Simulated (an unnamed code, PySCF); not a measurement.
The cost of calculations on Ta3

Ta3 has 3 atoms, and is taken here with a charge of +1 and with spin multiplicity 3, which need not be its ground state. A run at the RPA@PBE/def2-TZVP level (120 basis functions) took 4.9 s in the unnamed code, on 4 threads of an Intel Xeon Platinum 8488C (Sapphire Rapids), building on an earlier run.

Neighbour distances: Ta–Ta 2.45 Å. Single points, run with the unnamed code. Settings: def2-TZVP (120 functions); unrestricted; no search from other starts; core potential; started from an earlier run. Each run used 4 threads of an Intel Xeon Platinum 8488C (Sapphire Rapids).

Method     Energy (hartree)  Correlation energy (hartree)  Wall time  Notes
PBE-D4     −170.73424        –                             3.8 s
revPBE-D4  −170.83065        –                             4.0 s
r²SCAN-D4  −170.68023        –                             8.0 s
LC-ωPBE    −170.52146        –                             6.0 s
ωB97M-V    −170.26697        –                             23 s
ωB97X-V    −170.40753        –                             22 s
PBE-QIDH   −170.20088        –                             5.5 s      no frozen orbitals
RPA@PBE    −170.01770        −1.47274                      4.9 s      no frozen orbitals

No ratio to PBE-D4 is drawn for the higher levels, because of a start from an earlier run. ⟨S²⟩ of the unrestricted determinant reaches 3.44, against 2.00 for a pure spin state.

Another geometry was used too. Neighbour distances: Ta–Ta 2.44 Å. Single points with forces, run with PySCF 2.14.0. Settings: Ta def2-SVP with ECP60 (96 functions); unrestricted; density fitting; started from an earlier run. Each one ran with 2 threads of an Arm Neoverse V2.

Method  Energy (hartree)
PBE     −170.70338
r²SCAN  −170.65055
HF      −168.63649
ωB97X   −170.49457

No ratio to PBE is drawn for r²SCAN or ωB97X, because of a start from an earlier run. ⟨S²⟩ of the unrestricted determinant reaches 4.61, against 2.00 for a pure spin state.

The RPA@PBE/def2-TZVP run was launched with:
    dft run in.yaml --threads 4 --pin off --events-out ev --progress --plain --max-ram 3916MiB

Each time is the wall time of a single run on a host shared with other jobs, which makes it rough. The times of the unnamed code are those of a development build of December 2026. Results belong to these settings; their convergence is not shown here.
